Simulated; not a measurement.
# What r²SCAN and CCSD(T) cost for C6H9NO

C6H9NO (SMILES NC1=CC=C(O)CC1) has 17 atoms, and is taken here as neutral and with spin multiplicity 1. A run at the CCSD(T)/def2-SVP level (157 basis functions) took 2.5 min, on 2 threads of an Intel Xeon at 2.5 GHz (Skylake/Cascade Lake). Every run below took under five minutes.

Neighbour distances include: C–O 1.37 Å, C–N 1.39 Å, C–C 1.36 to 1.53 Å, O–H 0.98 Å. Single points, computed with an electronic-structure code. Hardware for each run: 2 threads of an Intel Xeon at 2.5 GHz (Skylake/Cascade Lake).
- MP2 (def2-TZVPP, 374 functions; 8 frozen orbitals): 55 s; energy −363.28855 hartree, correlation energy −1.42570 hartree
- CCSD(T) (def2-SVP, 157 functions; 8 frozen orbitals): 2.5 min; energy −362.72136 hartree, correlation energy −1.26557 hartree

No cost ratio is given, since the runs differ in settings.

Another geometry was used too. Neighbour distances include: C–O 1.37 Å, C–N 1.39 Å, C–C 1.34 to 1.53 Å, O–H 0.96 Å. Single point, run with an electronic-structure code. Settings: def2-SVP (157 functions); no search from other starts. r²SCAN-D4 took 7.5 s on 2 threads of an Intel Xeon at 2.5 GHz (Skylake/Cascade Lake). Result: energy −363.53336 hartree, HOMO–LUMO gap 3.44 eV.

The CCSD(T)/def2-SVP run was launched with `dft run input.yaml --threads 2 --pin off --max-ram 5220MiB --events-out events.jsonl --progress --plain --runs-dir runs`.

Times are wall-clock times, each measured once on a host shared with other jobs, which makes it rough. The times of the program are those of a development build of December 2026. Unless noted, its times include a search for a lower state from other starts. The results hold for the settings shown, and need not be converged.
